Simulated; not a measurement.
Ge2Cl at 2 levels of theory: results, times and hardware

The system is a crystal of composition Ge2Cl. A run at the r²SCAN level (12 atoms, 12×12×2 k mesh) finished in 3.7 min, on 1 thread of an Intel Xeon at 2.5 GHz (Skylake/Cascade Lake).

Cell: 12 atoms, space group P6_3/mmc, edges of 4.121, 4.121 and 23.649 Å, angles of 90°, 90° and 120°, 28.98 Å³ per atom. Single points with forces and stress, computed with an electronic-structure code. Settings: no spin polarisation. Each one ran with 1 thread of an Intel Xeon at 2.5 GHz (Skylake/Cascade Lake).

Method  Basis        k mesh   Gap (eV)  Pressure (GPa)  Largest force (eV/Å)  Wall time
PBE     PAW, 420 eV  6×6×1    none      0.1             0.033                 20 s
r²SCAN  PAW, 500 eV  12×12×2  0.17      −2.1            0.317                 3.7 min

No ratio is drawn from the two times, since the runs differ in settings.

The r²SCAN run was launched with:
    dft run input.yaml --threads 1 --pin off --max-ram 2560MiB --backend cpu --events-out ev --progress --plain --runs-dir out

Times are wall-clock times, each measured once on a shared host, where other jobs can slow it. The times of the program are those of a development build of December 2026. Gaps are read on the k mesh, which can miss the band edges. Results belong to these settings; their convergence is not shown here.
